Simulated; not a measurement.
# C6H7N at 3 levels of theory: results, times and hardware

C6H7N (SMILES C=Cn1cccc1) has 14 atoms, and is taken here as neutral and with spin multiplicity 1. A run at the CCSD(T)/def2-SVP level (133 basis functions) took 48 s, on 2 threads of an Intel Xeon at 2.5 GHz (Skylake/Cascade Lake). Every run below took under a minute.

Neighbour distances: C–N 1.38 to 1.40 Å, C–C 1.34 to 1.43 Å, C–H 1.09 Å. Single points, computed with an electronic-structure code. Each one ran with 2 threads of an Intel Xeon at 2.5 GHz (Skylake/Cascade Lake).
- MP2 (def2-TZVPP, 315 functions; 7 frozen orbitals): 29 s; energy −286.95611 hartree, correlation energy −1.16305 hartree
- CCSD(T) (def2-SVP, 133 functions; 7 frozen orbitals): 48 s; energy −286.52487 hartree, correlation energy −1.04486 hartree

No cost ratio is given, since the runs differ in settings.

Another geometry was used too. Neighbour distances: C–N 1.37 to 1.38 Å, C–C 1.33 to 1.41 Å, C–H 1.07 to 1.08 Å. Single point, run with an electronic-structure code. Settings: def2-SVP (133 functions); no search from other starts. r²SCAN-D4 took 4.8 s on 2 threads of an Intel Xeon at 2.5 GHz (Skylake/Cascade Lake). Result: energy −287.18512 hartree, HOMO–LUMO gap 4.34 eV.

The CCSD(T)/def2-SVP run was launched with `dft run input.yaml --threads 2 --pin off --max-ram 5220MiB --events-out events.jsonl --progress --plain --runs-dir runs`.

Times are wall-clock times, each measured once on a shared host, where other jobs can slow it. The times of the program are those of a development build of December 2026. Unless noted, its times include a search for a lower state from other starts. The results hold for the settings shown, and need not be converged.
